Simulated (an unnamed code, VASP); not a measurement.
# K2GeTe3 at 2 levels of theory: results, times and hardware

The system is a crystal of composition K2GeTe3. A relaxation of cell and atoms at the r²SCAN+rVV10 level (6 atoms, 6×6×6 k mesh) needed 3.6 min in the unnamed code, on 2 threads of an Arm Neoverse V1.

Starting cell: 6 atoms, space group Immm, edges of 9.481 Å, angles of 150.5°, 146.3° and 45.4°, 38.67 Å³ per atom. Relaxation of cell and atoms, run with the unnamed code. Settings: plane waves to 500 eV with PAW; a 6×6×6 k mesh; no spin polarisation. r²SCAN+rVV10 took 3.6 min on 2 threads of an Arm Neoverse V1. Result: relaxed volume 38.56 Å³/atom, no gap.

The cell is the same as at the start above. Single point with forces and stress, computed with VASP 6.6.1. Settings: plane waves to 500 eV with PAW (Ge_d, K_sv, Te); a 6×6×6 k mesh; no spin polarisation; PBEsol. Result: no gap, pressure 0.0 GPa, largest force 0.009 eV/Å.

The r²SCAN+rVV10 run was launched with `dft run input.yaml --threads 2 --pin off --max-ram 2211MiB --backend cpu --events-out ev --progress --plain --runs-dir out`.

Each time is the wall time of a single run on a shared host, where other jobs can slow it. The times of the unnamed code are those of a development build of December 2026. The results hold for the settings shown, and need not be converged.
